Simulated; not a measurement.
# What HF and r²SCAN cost for CH4BFGe

CH4BFGe (SMILES C[BH][Ge][F]) has 8 atoms, and is taken here as neutral and with spin multiplicity 1. A run at the r²SCAN-D4/def2-SVP level (94 basis functions) needed 1.5 s, on 2 threads of an Arm Neoverse V2. Every run below took under ten seconds.

Neighbour distances include: Ge–F 1.84 Å, B–Ge 2.17 Å, B–C 1.57 Å, C–H 1.09 Å. Single points, run with an electronic-structure code. Each run used 2 threads of an Arm Neoverse V2.

| Method | Basis | Energy (hartree) | Wall time | Notes |
| --- | --- | --- | --- | --- |
| r²SCAN-D4 | def2-SVP (94 functions) | −2241.70478 | 1.5 s | no search from other starts |
| HF | STO-3G (37 functions) | −2213.83359 | 0.14 s |  |

No ratio is drawn from the two times, since the runs differ in settings.

The r²SCAN-D4/def2-SVP run was launched with `dft run input.yaml --threads 2 --pin off --max-ram 4350MiB --events-out events.jsonl --progress --plain --runs-dir runs`.

Times are wall-clock times, each measured once on a host shared with other jobs, which makes it rough. The times of the program are those of a development build of December 2026. Unless noted, its times include a search for a lower state from other starts. Results belong to these settings; their convergence is not shown here.
